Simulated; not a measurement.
# The cost of calculations on K2PdF6

The system is a crystal of composition K2PdF6. A relaxation of cell and atoms at the r²SCAN+rVV10 level (9 atoms, 6×6×6 k mesh) took 97 s, on 4 threads of an Intel Xeon at 2.5 GHz (Skylake/Cascade Lake). Every run below took under five minutes.

Starting cell: 9 atoms, space group P-31m, edges of 6.040, 6.040 and 4.843 Å, angles of 90°, 90° and 120°, 17.00 Å³ per atom. Relaxation of cell and atoms, run with an electronic-structure code. Settings: plane waves to 500 eV with PAW; a 6×6×6 k mesh; no spin polarisation. r²SCAN+rVV10 took 97 s on 4 threads of an Intel Xeon at 2.5 GHz (Skylake/Cascade Lake). Result: relaxed volume 16.62 Å³/atom, gap 2.75 eV.

Starting cell: 9 atoms, space group P-31m, edges of 5.416, 5.416 and 5.082 Å, angles of 90°, 90° and 120°, 14.35 Å³ per atom. Relaxation of cell and atoms, run with an electronic-structure code. Settings: plane waves to 420 eV with PAW; a 6×6×4 k mesh; no spin polarisation. PBEsol took 96 s on 4 threads of an Intel Xeon at 2.5 GHz (Skylake/Cascade Lake). Result: relaxed volume 17.00 Å³/atom, gap 2.21 eV.

The r²SCAN+rVV10 run was launched with `dft run input.yaml --threads 4 --pin off --max-ram 4608MiB --backend cpu --events-out ev --progress --plain --runs-dir out`.

Each time is the wall time of a single run on a host shared with other jobs, which makes it rough. The times of the program are those of a development build of December 2026. Gaps are read on the k mesh, which can miss the band edges. Results belong to these settings; their convergence is not shown here.
